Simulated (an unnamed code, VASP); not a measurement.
# Timings for PbS2: PBE, HSE06 and more

The system is a crystal of composition PbS2. A run at the HSE06 level (3 atoms, 4×4×4 k mesh) took 42 min in VASP, with 1 MPI rank on an AMD EPYC (Zen 5).

Cell: 3 atoms, space group R-3m, edges of 6.296 Å, angles of 35.3°, 24.84 Å³ per atom. Single points with forces and stress, run with VASP 6.6.1. Settings: no spin polarisation. Hardware for each run: 1 MPI rank on an AMD EPYC (Zen 5).

| Method | Basis | k mesh | Gap (eV) | Pressure (GPa) | Largest force (eV/Å) | Wall time |
| --- | --- | --- | --- | --- | --- | --- |
| PBE | PAW (Pb_d, S), 500 eV | 8×8×8 | 0.11 | 2.7 | 0.179 | 3.1 min |
| r²SCAN | PAW (Pb_d, S), 550 eV | 8×8×8 | 0.23 | 0.9 | 0.022 | 11 min |
| HSE06 | PAW (Pb_d, S), 400 eV | 4×4×4 | 0.76 | −0.5 | 0.376 | 42 min |

No ratio to PBE is drawn for r²SCAN or HSE06, since the runs differ in settings. The times of r²SCAN and HSE06 include a first step with PBE, which took 2.4 min and 26 s.

The cell is the same as above. Single points with forces and stress, run with the unnamed code. Settings: no spin polarisation.

| Method | Basis | k mesh | Gap (eV) | Pressure (GPa) | Largest force (eV/Å) | Notes |
| --- | --- | --- | --- | --- | --- | --- |
| PBE | PAW, 420 eV | 6×6×6 | 0.10 | 2.9 | 0.186 |  |
| r²SCAN | PAW, 500 eV | 8×8×8 | 0.23 | 0.9 | 0.030 | also bands on a path |
| HSE06 | PAW, 420 eV | 4×4×4 | 0.76 | −0.4 | 0.369 |  |

No ratio to PBE is drawn for r²SCAN or HSE06, since the runs differ in hardware and settings.

Starting cell: 3 atoms, space group R-3m, edges of 6.074 Å, angles of 36.8°, 23.96 Å³ per atom. Relaxation of cell and atoms, computed with the unnamed code. Settings: plane waves to 500 eV with PAW; an 8×8×8 k mesh; no spin polarisation; r²SCAN+rVV10. Result: relaxed volume 24.84 Å³/atom, gap 0.21 eV.

Each step of the HSE06 (VASP) run was launched with `mpirun -np 1 vasp_std > vasp.out`.

Times are wall-clock times, each measured once on a shared host, where other jobs can slow it. Gaps are read on the k mesh, which can miss the band edges. Results belong to these settings; their convergence is not shown here.
